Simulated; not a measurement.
C6H9ClS at 3 levels of theory: results, times and hardware

C6H9ClS (SMILES CC1(Cl)CCCC1=S) has 17 atoms, and is taken here as neutral and with spin multiplicity 1. A run at the CCSD(T)/def2-SVP level (165 basis functions) took 54 s, on 4 threads of an Arm Neoverse V2.

Neighbour distances: C–Cl 1.86 Å, C–S 1.62 Å, C–C 1.51 to 1.54 Å, C–H 1.10 to 1.11 Å. Single points, computed with an electronic-structure code. Hardware for each run: 4 threads of an Arm Neoverse V2.

Method   Basis                       Energy (hartree)  Correlation energy (hartree)  Wall time  Notes
MP2      def2-TZVPP (396 functions)  −1090.94351       −1.37349                      16 s       16 frozen orbitals
CCSD(T)  def2-SVP (165 functions)    −1090.24376       −1.21915                      54 s       16 frozen orbitals

No cost ratio is given, since the runs differ in settings.

Another geometry was used too. Neighbour distances: C–Cl 1.82 Å, C–S 1.62 Å, C–C 1.50 to 1.53 Å, C–H 1.09 Å. Single point, computed with an electronic-structure code. Settings: def2-SVP (165 functions); no search from other starts. r²SCAN-D4 took 2.2 s on 4 threads of an Arm Neoverse V2. Result: energy −1091.81147 hartree.

The CCSD(T)/def2-SVP run was launched with:
    dft run input.yaml --threads 4 --pin off --max-ram 7830MiB --events-out events.jsonl --progress --plain --runs-dir runs

Times are wall-clock times, each measured once on a shared host, where other jobs can slow it. The times of the program are those of a development build of December 2026. Unless noted, its times include a search for a lower state from other starts. Results belong to these settings; their convergence is not shown here.
